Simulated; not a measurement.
# Timings for C8H8: PBE-QIDH and PBE0

C8H8 has 16 atoms, and is taken here with a charge of −1 and with spin multiplicity 2. A run at the PBE0/def2-SVPD level (224 basis functions) finished in 5.7 s, on 4 threads of an Arm Neoverse V2. Every run below took under a minute.

Neighbour distances: C–C 1.34 to 1.47 Å, C–H 1.09 to 1.10 Å. Single point, computed with an electronic-structure code. Settings: def2-SVPD (224 functions); unrestricted; no search from other starts. PBE0 took 5.7 s on 4 threads of an Arm Neoverse V2. Result: energy −309.04499 hartree.

Another geometry was used too. Neighbour distances: C–C 1.40 to 1.54 Å, C–H 1.14 Å. The geometry need not be a minimum. Single point with forces, computed with an electronic-structure code. Settings: 6-31G (88 functions); unrestricted. PBE-QIDH (8 frozen orbitals) took 41 s on 2 threads of an AMD EPYC 7R13 (Zen 3). Result: energy −308.83800 hartree.

The PBE0/def2-SVPD run was launched with `dft run input.yaml --threads 4 --pin off --max-ram 7830MiB --events-out events.jsonl --progress --plain --runs-dir runs`.

Times are wall-clock times, each measured once on a shared host, where other jobs can slow it. The times of the program are those of a development build of December 2026. Unless noted, its times include a search for a lower state from other starts. The results hold for the settings shown, and need not be converged.
